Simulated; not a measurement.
# C2H13NO4SiTi at 8 levels of theory: results, times and hardware

C2H13NO4SiTi has 22 atoms, and is taken here as neutral and with spin multiplicity 1. A run at the CCSD(T)/def2-TZVPP level finished in 57 s, on one NVIDIA H100 GPU and 4 threads of an AMD EPYC 7R13 (Zen 3). Every run below took under a minute.

Neighbour distances include: Ti–O 1.76 to 1.81 Å, Si–N 1.77 Å, C–N 1.45 to 1.46 Å, Si–H 1.49 to 1.50 Å. No bond of normal length joins C2H9NSi and TiH4O4, which come within 1.71 Å. The geometry comes from a search for a transition state. Single points, computed with an electronic-structure code. Settings: def2-TZVPP. Hardware for each run: one NVIDIA H100 GPU and 4 threads of an AMD EPYC 7R13 (Zen 3).

| Method | Energy (hartree) | Dipole (D) | Wall time | Notes |
| --- | --- | --- | --- | --- |
| PBE-D4 | −1578.24241 | 1.71 | 2.9 s | also forces |
| r²SCAN-D4 | −1578.81770 | 1.71 | 3.0 s | also forces |
| B3LYP-D4 | −1579.16761 | 1.68 | 2.7 s | also forces |
| PBE0-D4 | −1578.28227 | 1.69 | 2.6 s | also forces |
| ωB97M-V | −1578.82628 | 1.63 | 4.3 s | also forces |
| B2PLYP | −1578.48660 | – | 3.5 s |  |
| MP2 | −1577.08058 | – | 2.5 s |  |
| CCSD(T) | −1577.22261 | – | 57 s |  |

No ratio to PBE-D4 is drawn for the higher levels, because of different settings or a GPU on a shared host.

Each time is the wall time of a single run on a shared host, where other jobs can slow it. Other jobs may have used the GPU too. The times of the program are those of a development build of December 2026. Unless noted, its times include a search for a lower state from other starts. The results hold for the settings shown, and need not be converged.
